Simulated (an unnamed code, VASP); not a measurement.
What r²SCAN cost for Re2CdAs4

The system is a crystal of composition Re2CdAs4. A relaxation of cell and atoms at the r²SCAN level (7 atoms, 4×4×4 k mesh) needed 4.7 min in the unnamed code, on 1 thread of an Intel Xeon Platinum 8488C (Sapphire Rapids).

Starting cell: 7 atoms, space group I-4, edges of 5.519, 5.519 and 6.830 Å, angles of 66.2°, 66.2° and 90°, 24.39 Å³ per atom. Relaxation of cell and atoms, computed with the unnamed code. Settings: plane waves to 500 eV with PAW; a 4×4×4 k mesh; no spin polarisation. r²SCAN took 4.7 min on 1 thread of an Intel Xeon Platinum 8488C (Sapphire Rapids). Result: relaxed volume 26.38 Å³/atom, no gap.

The starting cell is the same as at the start above. Relaxation of cell and atoms, computed with VASP 6.6.1. Settings: plane waves to 600 eV with PAW (As, Cd, Re); a 4×4×4 k mesh; no spin polarisation. PBEsol result: relaxed volume 21.67 Å³/atom, no gap.

A busy host probably lengthened the run of PBEsol.

The r²SCAN run was launched with:
    dft run input.yaml --threads 1 --pin off --max-ram 2560MiB --backend cpu --events-out ev --progress --plain --runs-dir out

Each time is the wall time of a single run on a host shared with other jobs, which makes it rough. The unnamed code was a development build of December 2026, and later builds may differ in speed. Results belong to these settings; their convergence is not shown here.
